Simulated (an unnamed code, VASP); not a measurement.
# Ru2Pt at 2 levels of theory: results, times and hardware

The system is a crystal of composition Ru2Pt. A run at the r²SCAN level (6 atoms, 9×9×9 k mesh) needed 6.2 min in VASP, with 1 MPI rank on an Intel Xeon.

Starting cell: 6 atoms, space group Fd-3m, edges of 5.076 Å, angles of 60°, 15.41 Å³ per atom. Relaxation of cell and atoms, run with the unnamed code. Settings: plane waves to 420 eV with PAW; a 4×4×4 k mesh; no spin polarisation; PBE. Result: relaxed volume 15.19 Å³/atom, no gap.

Another cell: 6 atoms, space group Fd-3m, edges of 4.882 Å, angles of 60°, 13.71 Å³ per atom. Single point with fields on a grid, run with VASP 6.6.1. Settings: plane waves to 550 eV with PAW (Pt, Ru_pv); a 9×9×9 k mesh; no spin polarisation. r²SCAN took 6.2 min with 1 MPI rank on an Intel Xeon. Result: no gap, pressure 28.0 GPa.

The time of r²SCAN includes a first step with PBE, which took 2.1 min.

Each step of the r²SCAN run was launched with `mpirun -np 1 vasp_std > vasp.out`.

Times are wall-clock times, each measured once on a shared host, where other jobs can slow it. The unnamed code was a development build of December 2026. Results belong to these settings; their convergence is not shown here.
